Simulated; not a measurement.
# What PBE and HSE06 cost for ZnSi31

The system is a supercell of composition ZnSi31. A run at the HSE06 level (32 atoms, 1×1×1 shifted k mesh) finished in 33 s, on one NVIDIA H100 GPU and 2 threads of an AMD EPYC 7R13 (Zen 3), building on an earlier run.

Cell: 32 atoms, edges of 9.474 Å, angles of 109.5°, 20.46 Å³ per atom. Single points with forces, run with an electronic-structure code. Settings: a 1×1×1 shifted k mesh; spin-polarised; total moment held. Hardware for each run: one NVIDIA H100 GPU and 2 threads of an AMD EPYC 7R13 (Zen 3).
- LDA (plane waves to 420 eV with PAW (an earlier set)): 7.3 s; gap 0.13 eV, largest force 0.147 eV/Å, net moment 2.00 μB
- PBE (plane waves to 550 eV with PAW (an earlier set)): 7.5 s; gap 0.17 eV, largest force 0.015 eV/Å, net moment 2.00 μB
- r²SCAN (plane waves to 500 eV with PAW (an earlier set)): 12 s; gap 0.29 eV, largest force 0.076 eV/Å, net moment 2.00 μB
- HSE06 (plane waves to 420 eV with PAW (an earlier set); started from an earlier run; also populations, field gradients and analysis of states): 33 s; largest force 0.229 eV/Å

No ratio to PBE is drawn for r²SCAN or HSE06, since the runs differ in settings. At one k point in this cell, the results of HSE06 may be off.

Another structure of this composition, at the start: 32 atoms, edges of 9.429 Å, angles of 109.5°, 20.16 Å³ per atom. Relaxation of the atoms, computed with an electronic-structure code. Further output: fields on a grid. Settings: plane waves to 500 eV with PAW; a 2×2×2 shifted k mesh; no spin polarisation. r²SCAN took 84 s on 8 threads of an Arm Neoverse V1. Result: no gap.

The r²SCAN (relaxation) run was launched with `dft run input.yaml --threads 8 --pin off --max-ram 20480MiB --backend cpu --events-out ev --progress --plain --runs-dir out`.

Times are wall-clock times, each measured once on a host shared with other jobs, which makes it rough. Other jobs may have used the GPU too. The times of the program are those of a development build of December 2026. With spin, its times can include a search for a lower state. Gaps lie between the cell's highest filled and lowest empty level on the k mesh. The 1×1×1 mesh is coarse, and a denser one would cost more. The results hold for the settings shown, and need not be converged.
